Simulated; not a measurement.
# How long does CCSD(T) take for C3H9FTi?

C3H9FTi has 14 atoms, and is taken here as neutral and with spin multiplicity 1. A run at the CCSD(T)/def2-SVP level (132 basis functions) finished in 52 s, on 2 threads of an Arm Neoverse V2. Every run below took under a minute.

Neighbour distances include: Ti–F 1.73 Å, Ti–C 2.02 to 2.91 Å, C–C 1.52 Å, Ti–H 1.70 Å. Single points, run with an electronic-structure code. Each run used 2 threads of an Arm Neoverse V2.

| Method | Basis | Energy (hartree) | Correlation energy (hartree) | Wall time | Notes |
| --- | --- | --- | --- | --- | --- |
| MP2 | def2-TZVPP (314 functions) | −1067.99886 | −1.22346 | 18 s | 9 frozen orbitals |
| CCSD(T) | def2-SVP (132 functions) | −1067.42776 | −1.03113 | 52 s | 9 frozen orbitals |

No ratio is drawn from the two times, since the runs differ in settings.

Another geometry was used too. Neighbour distances include: Ti–F 1.76 Å, Ti–C 2.09 to 2.94 Å, C–C 1.53 Å, Ti–H 1.64 Å. Single point, run with an electronic-structure code. Settings: def2-SVP (132 functions); no search from other starts. r²SCAN-D4 took 4.2 s on 2 threads of an Arm Neoverse V2. Result: energy −1068.63662 hartree, HOMO–LUMO gap 2.98 eV.

The CCSD(T)/def2-SVP run was launched with `dft run input.yaml --threads 2 --pin off --max-ram 6090MiB --events-out events.jsonl --progress --plain --runs-dir runs`.

Each time is the wall time of a single run on a host shared with other jobs, which makes it rough. The times of the program are those of a development build of December 2026. Unless noted, its times include a search for a lower state from other starts. Results belong to these settings; their convergence is not shown here.
